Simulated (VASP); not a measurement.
# What PBEsol and HSE06 cost for Ca7Mg9O16

The system is a periodic cell of composition Ca7Mg9O16. A run at the HSE06 level (64 atoms, 1×1×1 k mesh) finished in 9.1 min in VASP, on one NVIDIA H100 GPU and 4 MPI ranks on an AMD EPYC 7R13 (Zen 3). Every run below took under ten minutes.

Cell: 64 atoms, space group P1, edges of 8.972 Å, angles of 90°, 11.28 Å³ per atom. Single points with forces and stress, run with VASP 6.6.1. Settings: no spin polarisation.
- PBEsol (plane waves to 600 eV with PAW (Ca_sv, Mg, O); 1×1×1 shifted mesh; also fields on a grid): 9.2 min with 1 MPI rank on an Intel Xeon; gap 5.71 eV, pressure 0.1 GPa, largest force 0.066 eV/Å
- HSE06 (plane waves to 520 eV with PAW (Ca_sv, Mg, O); 1×1×1 mesh; PRECFOCK = Fast): 9.1 min on one NVIDIA H100 GPU and 4 MPI ranks on an AMD EPYC 7R13 (Zen 3); gap 5.80 eV, pressure 1.7 GPa, largest force 0.230 eV/Å

No ratio is drawn from the two times, since the runs differ in hardware and settings. The time of HSE06 includes a first step with PBE, which took 3.1 min. A busy host probably lengthened the run of HSE06.

Each step of the HSE06 run was launched with `mpirun -np 4 vasp_gam > vasp.out`.

Each time is the wall time of a single run on a shared host, where other jobs can slow it. Other jobs may have used the GPU too. Gaps are read on the k mesh, which can miss the band edges. The 1×1×1 mesh is coarse, and a denser one would cost more. The results hold for the settings shown, and need not be converged.
